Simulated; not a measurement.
# The cost of calculations on C3H7Cl2InO

C3H7Cl2InO has 14 atoms, and is taken here as neutral and with spin multiplicity 3, which need not be its ground state. A run at the PBE0-D4/def2-TZVP level (290 basis functions) needed 8.5 s, on one NVIDIA H100 GPU and 2 threads of an AMD EPYC 7R13 (Zen 3). Every run below took under ten seconds.

Neighbour distances include: In–Cl 2.32 to 2.34 Å, In–O 1.98 Å, C–O 1.42 Å, C–C 1.52 Å. Single points, run with an electronic-structure code. Settings: def2-TZVP (290 functions); unrestricted; no search from other starts; core potential. Hardware for each run: one NVIDIA H100 GPU and 2 threads of an AMD EPYC 7R13 (Zen 3).

| Method | Energy (hartree) | Wall time | Notes |
| --- | --- | --- | --- |
| PBE-D4 | −1303.77155 | 8.5 s | started from an earlier run |
| r²SCAN-D4 | −1304.27876 | 9.5 s | started from an earlier run |
| PBE0-D4 | −1303.84715 | 8.5 s |  |

No ratio to PBE-D4 is drawn for r²SCAN-D4 or PBE0-D4, because of different settings or a start from an earlier run.

The PBE0-D4 run was launched with `dft run in.yaml --threads 2 --pin off --events-out ev --progress --plain --max-ram 32768MiB --backend cuda --devices 0, --max-vram 18GiB`.

Each time is the wall time of a single run on a host shared with other jobs, which makes it rough. Other jobs may have used the GPU too. The program was a development build of December 2026, and later builds may differ in speed. The results hold for the settings shown, and need not be converged.
